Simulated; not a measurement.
# The cost of calculations on FeH6

FeH6 has 7 atoms, and is taken here with a charge of −4 and with spin multiplicity 1. A run at the RPA@PBE/def2-TZVPD level (102 basis functions) finished in 2.4 s, on 4 threads of an Arm Neoverse V2, building on an earlier run.

Neighbour distances: Fe–H 1.45 to 1.48 Å. Single points, run with an electronic-structure code. Settings: no search from other starts. Each one ran with 4 threads of an Arm Neoverse V2.

| Method | Basis | Energy (hartree) | Correlation energy (hartree) | HOMO–LUMO gap (eV) | Wall time | Notes |
| --- | --- | --- | --- | --- | --- | --- |
| PBE-D4 | def2-TZVPD (102 functions) | −1266.28581 | – | 1.05 | 0.95 s | started from an earlier run |
| r²SCAN-D4 | def2-TZVPD (102 functions) | −1266.36904 | – | 1.15 | 1.9 s | started from an earlier run |
| HF | 6-31G (39 functions) | −1264.07749 | – | 4.09 | 0.40 s |  |
| HSE06-D4 | def2-TZVPD (102 functions) | −1266.14289 | – | 1.27 | 1.2 s | started from an earlier run |
| r²SCANh-D4 | def2-TZVPD (102 functions) | −1266.31209 | – | 1.50 | 1.8 s | started from an earlier run |
| ωB97X-V | def2-TZVPD (102 functions) | −1266.08454 | – | 4.34 | 10 s | started from an earlier run |
| PBE-QIDH | def2-TZVPD (102 functions) | −1265.85677 | – | – | 6.5 s | 5 frozen orbitals; started from an earlier run |
| MP2 | def2-TZVPD (102 functions) | −1265.39445 | −0.93468 | – | 2.6 s | 5 frozen orbitals; started from an earlier run |
| RPA@PBE | def2-TZVPD (102 functions) | −1265.71099 | −1.40768 | – | 2.4 s | 5 frozen orbitals; started from an earlier run |

No ratio to PBE-D4/def2-TZVPD is drawn for the higher levels, because of a start from an earlier run. The highest filled level lies above zero in at least one run, where the extra charge is then held only by the finite basis.

The RPA@PBE/def2-TZVPD run was launched with `dft run in.yaml --threads 4 --pin off --events-out ev --progress --plain --max-ram 3916MiB`.

Times are wall-clock times, each measured once on a host shared with other jobs, which makes it rough. The times of the program are those of a development build of December 2026. The results hold for the settings shown, and need not be converged.
